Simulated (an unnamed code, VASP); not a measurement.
# How long does r²SCAN take for Os?

The system is a crystal of composition Os. A run at the r²SCAN level (3 atoms, 9×9×9 k mesh) took 29 min in VASP, with 1 MPI rank on an AMD EPYC 9R45 (Zen 5).

Cell: 3 atoms, space group R-3m, edges of 7.119 Å, angles of 23.2°, 16.41 Å³ per atom. Single points with forces and stress, run with VASP 6.6.1. Settings: plane waves to 520 eV with PAW (Os); a 9×9×9 k mesh; no spin polarisation.
- PBE (also fields on a grid): 4.6 min with 1 MPI rank on an Intel Xeon Platinum 8559C (Emerald Rapids); no gap, pressure −39.5 GPa, largest force 0.618 eV/Å
- PBEsol: 4.9 min with 1 MPI rank on an Intel Xeon Platinum 8488C (Sapphire Rapids); no gap, pressure −48.1 GPa, largest force 0.620 eV/Å
- r²SCAN: 29 min with 1 MPI rank on an AMD EPYC 9R45 (Zen 5); no gap, pressure −45.7 GPa, largest force 0.651 eV/Å

No ratio to PBE is drawn for r²SCAN, since the runs differ in hardware and settings. The forces show that the atoms are well away from equilibrium. The time of r²SCAN includes a first step with PBE, which took 4.4 min.

Starting cell: 1 atom, space group R-3m, edges of 2.823, 2.823 and 2.663 Å, angles of 90°, 58° and 120°, 14.53 Å³ per atom. Relaxation of the atoms and part of the cell, run with the unnamed code. Settings: plane waves to 500 eV with PAW; a 12×12×16 k mesh; no spin polarisation; r²SCAN. Result: relaxed volume 15.02 Å³/atom, no gap.

Each step of the r²SCAN (VASP) run was launched with `mpirun -np 1 vasp_std > vasp.out`.

Times are wall-clock times, each measured once on a shared host, where other jobs can slow it. Results belong to these settings; their convergence is not shown here.
